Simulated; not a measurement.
How long does B3LYP take for CH5FMgO?

CH5FMgO has 9 atoms, and is taken here as neutral and with spin multiplicity 1. A geometry optimisation at the B3LYP-D4/cc-pVDZ level (85 basis functions) needed 33 s, on 2 threads of an Intel Xeon Platinum 8488C (Sapphire Rapids).

Neighbour distances at the start include: Mg–O 2.01 Å, Mg–C 2.08 Å, F–H 0.92 Å, O–H 0.97 Å. No bond of normal length joins CH4MgO and HF, which come within 2.25 Å. Geometry optimisation, run with an electronic-structure code. Settings: cc-pVDZ (85 functions); unrestricted. B3LYP-D4 took 33 s on 2 threads of an Intel Xeon Platinum 8488C (Sapphire Rapids). Result: energy −416.38224 hartree, dipole 3.30 D.

Neighbour distances at the start include: Mg–O 2.01 Å, Mg–C 2.09 Å, F–H 0.92 Å, O–H 0.97 Å. No bond of normal length joins CH4MgO and HF, which come within 2.25 Å. Geometry optimisation, computed with an electronic-structure code. Settings: def2-SVP (85 functions). PBE-D4 took 40 s on 2 threads of an Arm Neoverse N1. Result: energy −415.75260 hartree, dipole 3.17 D.

The B3LYP-D4/cc-pVDZ run was launched with:
    dft run input.yaml --threads 2 --pin off --max-ram 3072MiB --backend cpu --events-out ev --progress --plain --runs-dir out

Each time is the wall time of a single run on a host shared with other jobs, which makes it rough. The program was a development build of December 2026, and later builds may differ in speed. Unless noted, its times include a search for a lower state from other starts. Results belong to these settings; their convergence is not shown here.
